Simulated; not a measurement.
# BSi2H4F: results and run times by method

BSi2H4F (SMILES B[SiH]=[SiH]F) has 8 atoms, and is taken here as neutral and with spin multiplicity 1. A run at the CCSD(T)/def2-TZVPP level (202 basis functions) finished in 57 s, on 2 threads of an Arm Neoverse V2. Every run below took under a minute.

Neighbour distances include: Si–Si 2.16 Å, Si–F 1.59 Å, B–Si 1.93 Å, Si–H 1.48 Å. Single points, run with an electronic-structure code. Settings: def2-TZVPP (202 functions). Hardware for each run: 2 threads of an Arm Neoverse V2.
- PBE-D4: 1.8 s; energy −705.69556 hartree
- r²SCAN-D4: 3.8 s; energy −706.01651 hartree
- B3LYP-D4: 2.3 s; energy −706.18865 hartree
- PBE0-D4: 2.5 s; energy −705.75316 hartree, HOMO–LUMO gap 3.51 eV
- ωB97M-V: 8.5 s; energy −706.03456 hartree
- CCSD(T) (12 frozen orbitals): 57 s; energy −705.00873 hartree, correlation energy −0.65139 hartree

On like hardware and at like settings, r²SCAN-D4 took about 2.1 times as long as PBE-D4, ωB97M-V about 4.7 times and CCSD(T) about 32 times.

The CCSD(T) run was launched with `dft run in.yaml --threads 2 --pin off --events-out ev --progress --plain --max-ram 4352MiB`.

Times are wall-clock times, each measured once on a host shared with other jobs, which makes it rough. The program was a development build of December 2026, and later builds may differ in speed. Unless noted, its times include a search for a lower state from other starts. The results hold for the settings shown, and need not be converged.
